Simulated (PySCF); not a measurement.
C8H9B: results and run times by method

C8H9B (SMILES BC12C3C4C5C3C1C5C42) has 18 atoms, and is taken here as neutral and with spin multiplicity 1. A TDDFT calculation at the PBE0/def2-SVPD level (252 basis functions) finished in 97 s in PySCF, on 1 thread of an Arm Neoverse N1. Every run below took under five minutes.

Neighbour distances: C–C 1.54 to 1.58 Å, B–C 1.54 Å, C–H 1.08 Å, B–H 1.17 Å. TDDFT calculations with polarisability, computed with PySCF 2.14.0 (with in-house routines). Settings: density fitting.

Method     Basis                      Lowest singlet excitation (eV)  HOMO–LUMO gap (eV)  Wall time  Hardware                   Notes
BHandHLYP  6-31G* (144 functions)     5.18                            8.32                22 s       1 thread, Arm Neoverse V2  6 singlets and 5 triplets
PBE0       def2-SVPD (252 functions)  4.40                            5.78                97 s       1 thread, Arm Neoverse N1  6 singlets and 2 triplets; also fields on a grid

No ratio is drawn from the two times, since the runs differ in hardware and settings.

Each time is the wall time of a single run on a host shared with other jobs, which makes it rough. Results belong to these settings; their convergence is not shown here.
